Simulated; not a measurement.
# C3H8In at 2 levels of theory: results, times and hardware

C3H8In (SMILES C[CH2][In+][CH3]) has 12 atoms, and is taken here with a charge of +1 and with spin multiplicity 3, which need not be its ground state. A run at the PBE0/def2-TZVPD level (239 basis functions) needed 46 s, on 2 threads of an Arm Neoverse V1.

Neighbour distances: In–C 2.11 to 2.14 Å, C–C 1.52 Å, C–H 1.10 Å. Single point, run with an electronic-structure code. Settings: def2-TZVPD (239 functions); unrestricted; core potential. PBE0 took 46 s on 2 threads of an Arm Neoverse V1. Result: energy −308.74791 hartree.

Another geometry was used too. Neighbour distances: In–C 2.32 to 2.39 Å, C–C 1.50 Å, C–H 1.09 Å. Single point, run with an electronic-structure code. Settings: def2-SVP (108 functions); unrestricted; no search from other starts; core potential. r²SCAN-D4 took 4.2 s on 2 threads of an Arm Neoverse V1. Result: energy −308.79857 hartree.

The PBE0/def2-TZVPD run was launched with `dft run input.yaml --threads 2 --pin off --max-ram 4350MiB --events-out events.jsonl --progress --plain --runs-dir runs`.

Each time is the wall time of a single run on a host shared with other jobs, which makes it rough. The times of the program are those of a development build of December 2026. Unless noted, its times include a search for a lower state from other starts. The results hold for the settings shown, and need not be converged.
